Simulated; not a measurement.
# How long does CCSD(T) take for Al2?

Al2 has 2 atoms, and is taken here as neutral and with spin multiplicity 3, which need not be its ground state. A run at the CCSD(T)/def2-QZVPP level (140 basis functions) needed 21 s, on 4 threads of an AMD EPYC 9B14.

No bond of normal length joins Al and Al, which come within 3.03 Å. The geometry need not be a minimum. Single points, run with an electronic-structure code.

| Method | Basis | Energy (hartree) | Correlation energy (hartree) | Wall time | Hardware | Notes |
| --- | --- | --- | --- | --- | --- | --- |
| BLYP | cc-pVDZ (36 functions) | −484.78343 | – | 2.0 s | 1 thread, Arm Neoverse V1 | unrestricted |
| PBE | cc-pVDZ (36 functions) | −484.50158 | – | 2.4 s | 1 thread, Arm Neoverse V1 | unrestricted |
| r²SCAN | cc-pVDZ (36 functions) | −484.70910 | – | 7.5 s | 1 thread, Arm Neoverse V1 | unrestricted; also forces |
| HF | cc-pVDZ (36 functions) | −483.77098 | – | 1.2 s | 1 thread, Arm Neoverse V1 | unrestricted |
| B3LYP | cc-pVDZ (36 functions) | −484.81139 | – | 3.0 s | 1 thread, Arm Neoverse V1 | unrestricted |
| CAM-B3LYP | cc-pVDZ (36 functions) | −484.76616 | – | 1.9 s | 1 thread, Arm Neoverse V1 | unrestricted |
| ωB97M-V | cc-pVDZ (36 functions) | −484.73793 | – | 7.0 s | 1 thread, Arm Neoverse V1 | unrestricted; also forces |
| B2PLYP | cc-pVDZ (36 functions) | −484.53148 | – | 2.3 s | 1 thread, Arm Neoverse V1 | 10 frozen orbitals; unrestricted |
| RPA@PBE | cc-pVDZ (36 functions) | −483.95144 | −0.19191 | 3.6 s | 1 thread, Arm Neoverse V1 | 10 frozen orbitals; unrestricted |
| CCSD | cc-pVDZ (36 functions) | −483.87874 | −0.10776 | 2.2 s | 1 thread, Arm Neoverse V1 | 10 frozen orbitals; unrestricted |
| CCSD(T) | cc-pVDZ (36 functions) | −483.88323 | −0.11225 | 2.8 s | 1 thread, Arm Neoverse V1 | 10 frozen orbitals; unrestricted; also forces |
| CCSD(T) | def2-QZVPP (140 functions) | −483.91506 | −0.12791 | 21 s | 4 threads, AMD EPYC 9B14 | 10 frozen orbitals; unrestricted |
| CCSDT(Q) | cc-pVDZ (36 functions) | −483.88526 | −0.11429 | 6.0 s | 1 thread, Arm Neoverse V1 | 10 frozen orbitals; unrestricted |
| full CI | cc-pVDZ (36 functions) | −483.88533 | – | 14 s | 1 thread, Arm Neoverse V1 | 10 frozen orbitals; restricted open-shell |
| full CI | cc-pVDZ (36 functions) | −483.88533 | – | 31 s | 1 × NVIDIA H100 + 1 thread, AMD EPYC 7R13 (Zen 3) | 10 frozen orbitals; restricted open-shell |

No ratio to PBE/cc-pVDZ is drawn for the higher levels, because of different hardware or settings or searches for a lower state. CCSDT(Q)/cc-pVDZ lies 2.03 millihartree below CCSD(T)/cc-pVDZ.

The CCSD(T)/def2-QZVPP run was launched with `dft run in.yaml --threads 4 --pin off --events-out ev --progress --plain --max-ram 9574MiB`.

Times are wall-clock times, each measured once on a shared host, where other jobs can slow it. Other jobs may have used the GPU too. The program was a development build of December 2026, and later builds may differ in speed. Unless noted, its times include a search for a lower state from other starts. The results hold for the settings shown, and need not be converged.
